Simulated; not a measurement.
# Si2PH7S at 2 levels of theory: results, times and hardware

Si2PH7S (SMILES [SiH3]S[SiH-][PH3+]) has 11 atoms, and is taken here as neutral and with spin multiplicity 1. A run at the r²SCAN-D4/def2-SVP level (107 basis functions) took 2.4 s, on 2 threads of an Arm Neoverse V2. Every run below took under ten seconds.

Neighbour distances: Si–S 2.14 to 2.19 Å, Si–P 2.35 Å, P–H 1.38 to 1.42 Å, Si–H 1.45 to 1.48 Å. Single points, computed with an electronic-structure code. Hardware for each run: 2 threads of an Arm Neoverse V2.
- r²SCAN-D4 (def2-SVP, 107 functions; no search from other starts): 2.4 s; energy −1322.19711 hartree, HOMO–LUMO gap 2.91 eV
- HF (STO-3G, 43 functions): 0.20 s; energy −1305.32593 hartree

No cost ratio is given, since the runs differ in settings.

The r²SCAN-D4/def2-SVP run was launched with `dft run input.yaml --threads 2 --pin off --max-ram 4350MiB --events-out events.jsonl --progress --plain --runs-dir runs`.

Each time is the wall time of a single run on a host shared with other jobs, which makes it rough. The program was a development build of December 2026, and later builds may differ in speed. Unless noted, its times include a search for a lower state from other starts. Results belong to these settings; their convergence is not shown here.
